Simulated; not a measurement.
How long does CCSD(T) take for C6H7ClF?

C6H7ClF (SMILES C[C+]1C=C(CCl)C1F) has 15 atoms, and is taken here with a charge of +1 and with spin multiplicity 1. A run at the CCSD(T)/def2-SVP level (151 basis functions) finished in 43 s, on 4 threads of an Arm Neoverse V2. Every run below took under a minute.

Neighbour distances: C–Cl 1.81 Å, C–F 1.36 Å, C–C 1.40 to 1.53 Å, C–H 1.10 to 1.12 Å. Single points, computed with an electronic-structure code. Each run used 4 threads of an Arm Neoverse V2.

Method   Basis                       Energy (hartree)  Correlation energy (hartree)  Wall time  Notes
MP2      def2-TZVPP (357 functions)  −791.41175        −1.37528                      11 s       12 frozen orbitals
CCSD(T)  def2-SVP (151 functions)    −790.69491        −1.20065                      43 s       12 frozen orbitals

No ratio is drawn from the two times, since the runs differ in settings.

Another geometry was used too. Neighbour distances: C–Cl 1.81 Å, C–F 1.35 Å, C–C 1.38 to 1.53 Å, C–H 1.07 to 1.10 Å. Single point, run with an electronic-structure code. Settings: def2-SVP (151 functions); no search from other starts. r²SCAN-D4 took 2.5 s on 4 threads of an Arm Neoverse V2. Result: energy −791.93684 hartree.

The CCSD(T)/def2-SVP run was launched with:
    dft run input.yaml --threads 4 --pin off --max-ram 7830MiB --events-out events.jsonl --progress --plain --runs-dir runs

Each time is the wall time of a single run on a shared host, where other jobs can slow it. The program was a development build of December 2026, and later builds may differ in speed. Unless noted, its times include a search for a lower state from other starts. Results belong to these settings; their convergence is not shown here.
